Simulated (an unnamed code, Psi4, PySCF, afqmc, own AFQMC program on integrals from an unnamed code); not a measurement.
# What PBE cost for BF

BF has 2 atoms, and is taken here as neutral and with spin multiplicity 1.

Neighbour distances: B–F 1.26 Å. The geometry need not be a minimum. Single points, computed with the unnamed code.

| Method | Basis | Energy (hartree) | Correlation energy (hartree) | HOMO–LUMO gap (eV) | Wall time | Hardware | Notes |
| --- | --- | --- | --- | --- | --- | --- | --- |
| BLYP | 6-31G (18 functions) | −124.60436 | – | – | 0.21 s | 1 thread, Arm Neoverse V1 |  |
| PBE | 6-31G (18 functions) | −124.48021 | – | 4.58 | 0.21 s | 1 thread, Arm Neoverse V1 |  |
| r²SCAN | 6-31G (18 functions) | −124.55461 | – | – | 0.60 s | 1 thread, Arm Neoverse V1 |  |
| HF | 6-31G (18 functions) | −124.05696 | – | 14.15 | 0.09 s | 1 thread, Arm Neoverse V1 |  |
| B3LYP | 6-31G (18 functions) | −124.62123 | – | – | 0.24 s | 1 thread, Arm Neoverse V1 |  |
| PBE0 | 6-31G (18 functions) | −124.48267 | – | 7.02 | 0.21 s | 1 thread, Arm Neoverse V1 |  |
| ωB97M-V | 6-31G (18 functions) | −124.58874 | – | 11.69 | 0.78 s | 1 thread, Arm Neoverse V1 |  |
| B2PLYP | 6-31G (18 functions) | −124.49436 | – | – | 0.30 s | 1 thread, Arm Neoverse V1 | 2 frozen orbitals |
| MP2 | 6-31G (18 functions) | −124.22382 | −0.16687 | – | 0.09 s | 1 thread, Arm Neoverse V1 | 2 frozen orbitals; density fitting; also forces |
| RPA@PBE | 6-31G (18 functions) | −124.30767 | −0.26826 | – | 0.30 s | 1 thread, Arm Neoverse V1 | 2 frozen orbitals |
| MRCISD+Q(2,2) | 6-31G (18 functions) | −124.23704 | – | – | 0.42 s | 1 thread, Arm Neoverse V1 | frozen core |
| SC-NEVPT2(2,2) | 6-31G (18 functions) | −124.22540 | – | – | 0.18 s | 1 thread, Arm Neoverse V1 | frozen core |
| CCSD(T) | 6-31G (18 functions) | −124.23947 | −0.18251 | – | 0.18 s | 1 thread, Arm Neoverse V1 | 2 frozen orbitals |
| CCSD(T) | def2-QZVPP (114 functions) | −124.53895 | −0.37088 | – | 3.1 s | 1 thread, Arm Neoverse V1 | 2 frozen orbitals |
| BCCD(T) | 6-31G (18 functions) | −124.23978 | −0.18281 | – | 0.21 s | 1 thread, Arm Neoverse V1 | 2 frozen orbitals |
| CCSDT | 6-31G (18 functions) | −124.24179 | −0.18482 | – | 2.2 s | 1 thread, AMD EPYC | no frozen orbitals |
| CCSDT(Q) | 6-31G (18 functions) | −124.24026 | −0.18329 | – | 0.60 s | 1 thread, Arm Neoverse V1 | 2 frozen orbitals |
| CCSDTQ | 6-31G (18 functions) | −124.24021 | −0.18324 | – | 4.7 s | 1 thread, Arm Neoverse V1 | 2 frozen orbitals |
| full CI | 6-31G (18 functions) | −124.24019 | – | – | 26 s | 1 thread, Arm Neoverse V1 | 2 frozen orbitals |

On like hardware and at like settings, full CI/6-31G took about 5.5 times as long as CCSDTQ/6-31G. CCSDTQ/6-31G lies 0.74 millihartree below CCSD(T)/6-31G.

Neighbour distances: B–F 1.26 Å. Single points, run with PySCF 2.14.0.

| Method | Basis | Energy (hartree) | Correlation energy (hartree) | HOMO–LUMO gap (eV) | Dipole (D) | Notes |
| --- | --- | --- | --- | --- | --- | --- |
| PBE | def2-TZVPPD (77 functions) | −124.57722 | – | 4.65 | 1.07 |  |
| r²SCAN | def2-TZVPPD (77 functions) | −124.65248 | – | 5.21 | 1.09 |  |
| PBE0 | def2-TZVPPD (77 functions) | −124.58059 | – | 6.97 | 1.00 |  |
| B2PLYP | def2-TZVPPD (77 functions) | −124.64292 | – | – | – | 2 frozen orbitals |
| MP2 | def2-TZVP (62 functions) | −124.48202 | −0.31978 | – | – | 2 frozen orbitals |
| CISD | STO-3G (10 functions) | −122.43304 | −0.07691 | – | – | 2 frozen orbitals |
| G₀W₀@BLYP | ANO-RCC-VTZP (60 functions) | – | – | 12.29 | – | sfX2C |
| CCSD(T) | def2-TZVPPD (77 functions) | −124.50755 | −0.34513 | – | – | 2 frozen orbitals |
| CCSDT(Q) | STO-3G (10 functions) | −122.44145 | −0.08531 | – | – | 2 frozen orbitals |

The GW gap is that between quasiparticle levels.

Neighbour distances: B–F 1.26 Å. Single point, run with afqmc (an in-house AFQMC program). Settings: def2-TZVP (62 functions); 10 correlated electrons; integrals made beforehand. AFQMC/CISD (phaseless, with the CISD trial state; statistical error 0.18 millihartree) result: energy −124.50633 hartree.

Neighbour distances: B–F 1.26 Å. Single points, computed with Psi4 1.11. Settings: def2-TZVPPD (77 functions).

| Method | Energy (hartree) | Correlation energy (hartree) | HOMO–LUMO gap (eV) | Dipole (D) | Notes |
| --- | --- | --- | --- | --- | --- |
| PBE | −124.57722 | – | 4.65 | 1.07 |  |
| r²SCAN | −124.65248 | – | 5.21 | 1.09 | also forces |
| HF | −124.16243 | – | 12.60 | 0.87 | also forces |
| HSE06 | −124.59301 | – | 6.18 | 0.99 | also forces |
| B2PLYP | −124.64292 | – | – | – | 2 frozen orbitals; density fitting for correlation |
| MP2 | −124.48382 | −0.32139 | – | – | 2 frozen orbitals |
| MP3 | −124.48887 | −0.32645 | – | – | 2 frozen orbitals |
| CCSD(T) | −124.50755 | −0.34513 | – | – | 2 frozen orbitals |

No ratio to PBE is drawn for the higher levels, since the runs differ in hardware or settings. MP2 gives 93 % of the correlation energy of CCSD(T). A busy host probably lengthened the runs of MP2 and CCSD(T).

The AFQMC/CISD/def2-TZVP run was launched with `afqmc ham --method phaseless --trial cisd --walkers 4000 --populations 20 --least-time 60 --time-step 0.005 --steps-per-block 50 --equilibration-blocks 28 --max-blocks 4000 --target-error 0.00019 --factor-cut 1e-05 --seed 5460 --release-times 0.24,0.51,0.99,1.62,2.4 --release-step 0.03 --release-every 3 --taylor-order 6`.

Each time is the wall time of a single run on a host shared with other jobs, which makes it rough. The unnamed code was a development build of December 2026, and later builds may differ in speed. Unless noted, its times include a search for a lower state from other starts. The results hold for the settings shown, and need not be converged.
